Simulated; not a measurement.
# What HF and r²SCAN cost for AlBSiH2

AlBSiH2 (SMILES [AlH][B]=[SiH+]) has 5 atoms, and is taken here with a charge of +1 and with spin multiplicity 2. A run at the r²SCAN-D4/def2-SVP level (60 basis functions) needed 6.0 s, on 1 thread of an Arm Neoverse V2. Every run below took under ten seconds.

Neighbour distances: B–Si 1.81 Å, Al–B 1.95 Å, Si–H 1.46 Å, Al–H 1.59 Å. Single points, run with an electronic-structure code. Settings: unrestricted. Hardware for each run: 1 thread of an Arm Neoverse V2.
- r²SCAN-D4 (def2-SVP, 60 functions; no search from other starts): 6.0 s; energy −557.28133 hartree
- HF (STO-3G, 25 functions): 0.66 s; energy −549.81439 hartree

No ratio is drawn from the two times, since the runs differ in settings. ⟨S²⟩ of the unrestricted determinant reaches 1.46, against 0.75 for a pure spin state.

The r²SCAN-D4/def2-SVP run was launched with `dft run input.yaml --threads 1 --pin off --max-ram 2610MiB --events-out events.jsonl --progress --plain --runs-dir runs`.

Times are wall-clock times, each measured once on a shared host, where other jobs can slow it. The program was a development build of December 2026, and later builds may differ in speed. Unless noted, its times include a search for a lower state from other starts. Results belong to these settings; their convergence is not shown here.
